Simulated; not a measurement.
# W3Si3 at 7 levels of theory: results, times and hardware

W3Si3 has 6 atoms, and is taken here with a charge of −1 and with spin multiplicity 2. A run at the RPA@PBE/def2-TZVPD level (258 basis functions) took 26 s, on 4 threads of an Arm Neoverse V2, building on an earlier run. Every run below took under five minutes.

Neighbour distances: W–W 2.33 to 3.28 Å, W–Si 2.39 to 2.80 Å, Si–Si 2.54 Å. Single points, computed with an electronic-structure code. Settings: def2-TZVPD (258 functions); unrestricted; no search from other starts; core potential; started from an earlier run. Each one ran with 4 threads of an Arm Neoverse V2.

| Method | Energy (hartree) | Correlation energy (hartree) | Wall time | Notes |
| --- | --- | --- | --- | --- |
| PBE-D4 | −1069.54544 | – | 15 s | also forces |
| r²SCAN-D4 | −1069.82800 | – | 79 s |  |
| PBE0-D4 | −1069.40009 | – | 41 s |  |
| r²SCANh-D4 | −1069.73468 | – | 2.2 min |  |
| ωB97X-V | −1069.41748 | – | 1.8 min |  |
| MP2 | −1067.35805 | −1.53631 | 49 s | 15 frozen orbitals |
| RPA@PBE | −1067.92534 | −2.31112 | 26 s | 15 frozen orbitals |

No ratio to PBE-D4 is drawn for the higher levels, since the runs differ in settings. The highest filled level lies above zero in at least one run, where the extra charge is then held only by the finite basis. ⟨S²⟩ of the unrestricted determinant reaches 5.26, against 0.75 for a pure spin state.

The RPA@PBE run was launched with `dft run in.yaml --threads 4 --pin off --events-out ev --progress --plain --max-ram 4787MiB`.

Times are wall-clock times, each measured once on a shared host, where other jobs can slow it. The program was a development build of December 2026, and later builds may differ in speed. Results belong to these settings; their convergence is not shown here.
